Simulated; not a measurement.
# What HF and r²SCAN cost for C3H6OZn

C3H6OZn (SMILES C=CC[O][ZnH]) has 11 atoms, and is taken here as neutral and with spin multiplicity 1. A run at the r²SCAN-D4/def2-SVP level (117 basis functions) took 2.7 s, on 2 threads of an Arm Neoverse V1. Every run below took under ten seconds.

Neighbour distances include: Zn–O 1.70 Å, C–O 1.39 Å, C–C 1.32 to 1.50 Å, Zn–H 1.46 Å. Single points, run with an electronic-structure code. Each one ran with 2 threads of an Arm Neoverse V1.

| Method | Basis | Energy (hartree) | Wall time | Notes |
| --- | --- | --- | --- | --- |
| r²SCAN-D4 | def2-SVP (117 functions) | −1971.97458 | 2.7 s | no search from other starts |
| HF | STO-3G (44 functions) | −1946.76759 | 1.1 s |  |

No ratio is drawn from the two times, since the runs differ in settings.

The r²SCAN-D4/def2-SVP run was launched with `dft run input.yaml --threads 2 --pin off --max-ram 4350MiB --events-out events.jsonl --progress --plain --runs-dir runs`.

Each time is the wall time of a single run on a host shared with other jobs, which makes it rough. The program was a development build of December 2026, and later builds may differ in speed. Unless noted, its times include a search for a lower state from other starts. Results belong to these settings; their convergence is not shown here.
